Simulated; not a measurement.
# What PBE and RPA@PBE cost for Fe3

Fe3 has 3 atoms, and is taken here as neutral and with spin multiplicity 9, which need not be its ground state. A run at the RPA@PBE/def2-TZVP level (135 basis functions) took 11 s, on 2 threads of an Arm Neoverse V2, building on an earlier run.

Neighbour distances: Fe–Fe 2.19 Å. Single points, run with an electronic-structure code. Settings: unrestricted; no search from other starts. Each one ran with 2 threads of an Arm Neoverse V2.

| Method | Basis | Energy (hartree) | Correlation energy (hartree) | Wall time | Notes |
| --- | --- | --- | --- | --- | --- |
| LDA | def2-TZVP (135 functions) | −3783.80247 | – | 3.1 s | started from an earlier run |
| PBE-D4 | def2-TZVP (135 functions) | −3790.43271 | – | 7.5 s | started from an earlier run |
| r²SCAN-D4 | def2-TZVP (135 functions) | −3791.02319 | – | 52 s | started from an earlier run |
| HF | STO-3G (54 functions) | −3746.88735 | – | 1.4 s |  |
| PBE0-D4 | def2-TZVP (135 functions) | −3790.35305 | – | 43 s | started from an earlier run |
| MP2 | def2-TZVP (135 functions) | −3788.39895 | −1.33107 | 36 s | 15 frozen orbitals; started from an earlier run |
| RPA@PBE | def2-TZVP (135 functions) | −3788.99639 | −2.63065 | 11 s | 15 frozen orbitals; started from an earlier run |

No ratio to PBE-D4/def2-TZVP is drawn for the higher levels, because of a start from an earlier run. ⟨S²⟩ of the unrestricted determinant reaches 26.53, against 20.00 for a pure spin state.

The RPA@PBE/def2-TZVP run was launched with `dft run in.yaml --threads 2 --pin off --events-out ev --progress --plain --max-ram 4352MiB`.

Times are wall-clock times, each measured once on a host shared with other jobs, which makes it rough. The times of the program are those of a development build of December 2026. Results belong to these settings; their convergence is not shown here.
